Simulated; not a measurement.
# MoHOCl2F3: results and run times by method

MoHOCl2F3 (SMILES [OH][Mo]([F])([F])([F])([Cl])[Cl]) has 8 atoms, and is taken here as neutral and with spin multiplicity 3, which need not be its ground state. A run at the PBE0/def2-SVPD level (188 basis functions) needed 1.7 min, on 2 threads of an Arm Neoverse V2.

Neighbour distances: Mo–Cl 2.28 to 2.32 Å, Mo–F 1.83 Å, Mo–O 1.81 Å, O–H 0.97 Å. Single point, run with an electronic-structure code. Settings: def2-SVPD (188 functions); unrestricted; core potential. PBE0 took 1.7 min on 2 threads of an Arm Neoverse V2. Result: energy −1362.82892 hartree.

Another geometry was used too. Neighbour distances: Mo–Cl 2.29 Å, Mo–F 1.76 to 1.77 Å, Mo–O 1.73 Å, O–H 0.96 Å. Single point, computed with an electronic-structure code. Settings: def2-SVP (128 functions); unrestricted; no search from other starts; core potential. r²SCAN-D4 took 13 s on 2 threads of an Arm Neoverse V2. Result: energy −1363.29460 hartree.

The PBE0/def2-SVPD run was launched with `dft run input.yaml --threads 2 --pin off --max-ram 6090MiB --events-out events.jsonl --progress --plain --runs-dir runs`.

Times are wall-clock times, each measured once on a host shared with other jobs, which makes it rough. The times of the program are those of a development build of December 2026. Unless noted, its times include a search for a lower state from other starts. The results hold for the settings shown, and need not be converged.
